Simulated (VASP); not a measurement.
What PBE and HSE06 cost for SiH3I

The system is SiH3I in a periodic box. A run at the HSE06 level (5 atoms, 1×1×1 k mesh) needed 8.6 min in VASP, with 1 MPI rank on an Intel Xeon Platinum 8488C (Sapphire Rapids).

Cell: 5 atoms, edges of 13.000, 12.000 and 12.000 Å, angles of 90°. Single points with forces, run with VASP 6.6.1. Settings: a 1×1×1 k mesh; no spin polarisation.

Method  Basis                     Gap (eV)  Largest force (eV/Å)  Wall time  Hardware                                                 Notes
PBE     PAW (H, I, Si), 520 eV    4.92      0.231                 3.0 min    1 MPI rank, Intel Xeon Platinum 8488C (Sapphire Rapids)  also stress and fields on a grid
r²SCAN  PAW (H, I, Si), 560 eV    5.56      0.098                 6.9 min    1 MPI rank, Intel Xeon 6975P-C (Granite Rapids)
HSE06   PAW (H_s, I, Si), 400 eV  6.11      0.051                 8.6 min    1 MPI rank, Intel Xeon Platinum 8488C (Sapphire Rapids)  PRECFOCK = Fast; also stress

No ratio to PBE is drawn for r²SCAN or HSE06, since the runs differ in hardware or settings. The time of HSE06 includes a first step with PBE, which took 92 s.

Each step of the HSE06 run was launched with:
    mpirun -np 1 vasp_gam > vasp.out

Each time is the wall time of a single run on a host shared with other jobs, which makes it rough. Gaps lie between the cell's highest filled and lowest empty level on the k mesh. The results hold for the settings shown, and need not be converged.
